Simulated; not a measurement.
The cost of calculations on CH5GeLi

CH5GeLi has 8 atoms, and is taken here as neutral and with spin multiplicity 1. A run at the CCSD(T)/def2-TZVPP level (168 basis functions) needed 35 s, on 2 threads of an Intel Xeon Platinum 8488C (Sapphire Rapids). Every run below took under a minute.

Neighbour distances include: Ge–C 1.87 Å, Li–Ge 2.49 Å, Li–C 2.00 Å, Ge–H 1.69 Å. No bond of normal length joins CH3GeLi and H2, which come within 2.03 Å. Single points, computed with an electronic-structure code. Settings: def2-TZVPP (168 functions). Each one ran with 2 threads of an Intel Xeon Platinum 8488C (Sapphire Rapids).

Method     Energy (hartree)  Correlation energy (hartree)  HOMO–LUMO gap (eV)  Wall time  Notes
PBE-D4     −2125.20032       –                             –                   1.6 s
r²SCAN-D4  −2125.55462       –                             –                   2.9 s
B3LYP-D4   −2125.66993       –                             –                   2.1 s
PBE0-D4    −2125.26109       –                             4.93                2.2 s
ωB97M-V    −2125.43475       –                             –                   6.0 s
CCSD(T)    −2124.08997       −0.55187                      –                   35 s       10 frozen orbitals

At the same numerical settings on the same kind of machine, r²SCAN-D4 took about 1.8 times as long as PBE-D4, ωB97M-V about 3.7 times and CCSD(T) about 22 times.

The CCSD(T) run was launched with:
    dft run in.yaml --threads 2 --pin off --events-out ev --progress --plain --max-ram 4352MiB

Times are wall-clock times, each measured once on a host shared with other jobs, which makes it rough. The program was a development build of December 2026, and later builds may differ in speed. Unless noted, its times include a search for a lower state from other starts. The results hold for the settings shown, and need not be converged.
